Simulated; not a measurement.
# C9H20: results and run times by method

C9H20 has 29 atoms, and is taken here with a charge of +1 and with spin multiplicity 2. A run at the r²SCAN0-D4/def2-mTZVP level (231 basis functions) finished in 2.3 min, on 4 threads of an AMD EPYC 7R13 (Zen 3). Every run below took under five minutes.

Neighbour distances: C–C 1.52 to 1.53 Å, C–H 1.09 to 1.10 Å. Single point, computed with an electronic-structure code. Settings: def2-mTZVP (231 functions); unrestricted; density fitting. r²SCAN0-D4 took 2.3 min on 4 threads of an AMD EPYC 7R13 (Zen 3). Result: energy −354.47266 hartree.

Another geometry was used too. Neighbour distances: C–C 1.33 to 1.78 Å, C–H 0.87 to 1.30 Å. No bond of normal length joins C9H18, H and H, which come within 1.41 Å. The geometry need not be a minimum. Single point, computed with an electronic-structure code. Settings: def2-TZVP (399 functions); unrestricted. BLYP took 13 s on one NVIDIA H100 GPU and 4 threads of an AMD EPYC 7R13 (Zen 3). Result: energy −354.15644 hartree.

The r²SCAN0-D4/def2-mTZVP run was launched with `dft run in.yaml --threads 4 --pin off --events-out ev --progress --plain --max-ram 66560MiB --backend cpu`.

Times are wall-clock times, each measured once on a host shared with other jobs, which makes it rough. Other jobs may have used the GPU too. The program was a development build of December 2026, and later builds may differ in speed. Unless noted, its times include a search for a lower state from other starts. Results belong to these settings; their convergence is not shown here.
